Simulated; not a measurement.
# Timings for CH2OSSb: HF and r²SCAN

CH2OSSb (SMILES O=C=[S+][SbH2]) has 6 atoms, and is taken here with a charge of +1 and with spin multiplicity 1. A run at the r²SCAN-D4/def2-SVP level (82 basis functions) finished in 2.4 s, on 2 threads of an Intel Xeon at 2.5 GHz (Skylake/Cascade Lake). Every run below took under ten seconds.

Neighbour distances: Sb–S 2.68 Å, C–S 1.57 Å, C–O 1.14 Å, Sb–H 1.70 Å. Single points, computed with an electronic-structure code. Each one ran with 2 threads of an Intel Xeon at 2.5 GHz (Skylake/Cascade Lake).
- r²SCAN-D4 (def2-SVP, 82 functions; no search from other starts; core potential): 2.4 s; energy −752.47570 hartree, HOMO–LUMO gap 3.47 eV
- HF (STO-3G, 48 functions): 0.89 s; energy −6756.75086 hartree

No ratio is drawn from the two times, since the runs differ in settings.

The r²SCAN-D4/def2-SVP run was launched with `dft run input.yaml --threads 2 --pin off --max-ram 4350MiB --events-out events.jsonl --progress --plain --runs-dir runs`.

Each time is the wall time of a single run on a shared host, where other jobs can slow it. The times of the program are those of a development build of December 2026. Unless noted, its times include a search for a lower state from other starts. Results belong to these settings; their convergence is not shown here.
